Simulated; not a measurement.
# The cost of calculations on C2H5BN

C2H5BN has 9 atoms, and is taken here with a charge of +1 and with spin multiplicity 1. A run at the CCSD(T)/def2-TZVPP level (194 basis functions) took 45 s, on 2 threads of an Arm Neoverse V2.

Neighbour distances include: C–N 1.27 to 1.48 Å, B–N 1.46 Å, B–C 1.52 Å, C–H 1.09 Å. Single points, computed with an electronic-structure code. Settings: def2-TZVPP (194 functions). Each run used 2 threads of an Arm Neoverse V2.
- PBE-D4: 1.7 s; energy −158.33147 hartree
- r²SCAN-D4: 3.6 s; energy −158.44465 hartree
- B3LYP-D4: 2.5 s; energy −158.55984 hartree
- PBE0-D4: 2.4 s; energy −158.34876 hartree, HOMO–LUMO gap 6.44 eV
- ωB97M-V: 7.5 s; energy −158.47052 hartree
- CCSD(T) (4 frozen orbitals): 45 s; energy −158.18878 hartree, correlation energy −0.65184 hartree

At the same numerical settings on the same kind of machine, r²SCAN-D4 took about 2.1 times as long as PBE-D4, ωB97M-V about 4.4 times and CCSD(T) about 26 times.

The CCSD(T) run was launched with `dft run in.yaml --threads 2 --pin off --events-out ev --progress --plain --max-ram 4352MiB`.

Times are wall-clock times, each measured once on a host shared with other jobs, which makes it rough. The times of the program are those of a development build of December 2026. Unless noted, its times include a search for a lower state from other starts. The results hold for the settings shown, and need not be converged.
